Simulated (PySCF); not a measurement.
# The cost of calculations on RaNH3F2

RaNH3F2 has 7 atoms, and is taken here as neutral and with spin multiplicity 1. A run at the PBE0 level (97 basis functions) took 6.2 s in PySCF, on 2 threads of an Arm Neoverse N1, building on an earlier run. Every run below took under ten seconds.

Neighbour distances: Ra–F 2.33 to 2.36 Å, Ra–N 2.85 Å, Ra–H 2.86 to 3.03 Å, N–H 1.03 to 1.04 Å. Single points with forces, computed with PySCF 2.14.0. Settings: Ra CRENBL with ECP78, F def2-SVP, N def2-SVP, H def2-SVP (97 functions); density fitting; started from an earlier run. Each run used 2 threads of an Arm Neoverse N1.
- BP86: 6.2 s; energy −280.32587 hartree, HOMO–LUMO gap 4.16 eV, dipole 6.03 D
- TPSS: 9.3 s; energy −280.29700 hartree, HOMO–LUMO gap 4.11 eV, dipole 6.22 D
- PBE0: 6.2 s; energy −280.02323 hartree, HOMO–LUMO gap 6.18 eV, dipole 6.61 D
- ωB97X: 7.2 s; energy −280.21533 hartree, HOMO–LUMO gap 10.04 eV, dipole 6.89 D

No ratio to BP86 is drawn for TPSS, PBE0 or ωB97X, because of a start from an earlier run.

The PBE0 run was launched with `OMP_NUM_THREADS=2 python run.py`.

Each time is the wall time of a single run on a host shared with other jobs, which makes it rough. The results hold for the settings shown, and need not be converged.
